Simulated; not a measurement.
# The cost of calculations on BSiPH3

BSiPH3 (SMILES B[PH]#[Si]) has 6 atoms, and is taken here as neutral and with spin multiplicity 2. A run at the CCSD(T)/def2-SVP level (65 basis functions) finished in 12 s, on 1 thread of an Intel Xeon at 2.5 GHz (Skylake/Cascade Lake). Every run below took under a minute.

Neighbour distances: Si–P 2.18 Å, B–P 1.84 Å, P–H 1.42 Å, B–H 1.20 to 1.21 Å. Single points, computed with an electronic-structure code. Settings: unrestricted. Hardware for each run: 1 thread of an Intel Xeon at 2.5 GHz (Skylake/Cascade Lake).
- MP2 (def2-TZVPP, 157 functions; 11 frozen orbitals): 24 s; energy −656.39361 hartree, correlation energy −0.33341 hartree
- CCSD(T) (def2-SVP, 65 functions; 11 frozen orbitals): 12 s; energy −656.13856 hartree, correlation energy −0.32337 hartree

No ratio is drawn from the two times, since the runs differ in settings.

Another geometry was used too. Neighbour distances: Si–P 2.22 Å, B–P 1.82 Å, P–H 1.39 Å, B–H 1.17 Å. Single point, run with an electronic-structure code. Settings: def2-SVP (65 functions); unrestricted; no search from other starts. r²SCAN-D4 took 4.5 s on 1 thread of an Intel Xeon at 2.5 GHz (Skylake/Cascade Lake). Result: energy −657.12027 hartree.

The CCSD(T)/def2-SVP run was launched with `dft run input.yaml --threads 1 --pin off --max-ram 2610MiB --events-out events.jsonl --progress --plain --runs-dir runs`.

Each time is the wall time of a single run on a host shared with other jobs, which makes it rough. The program was a development build of December 2026, and later builds may differ in speed. Unless noted, its times include a search for a lower state from other starts. The results hold for the settings shown, and need not be converged.
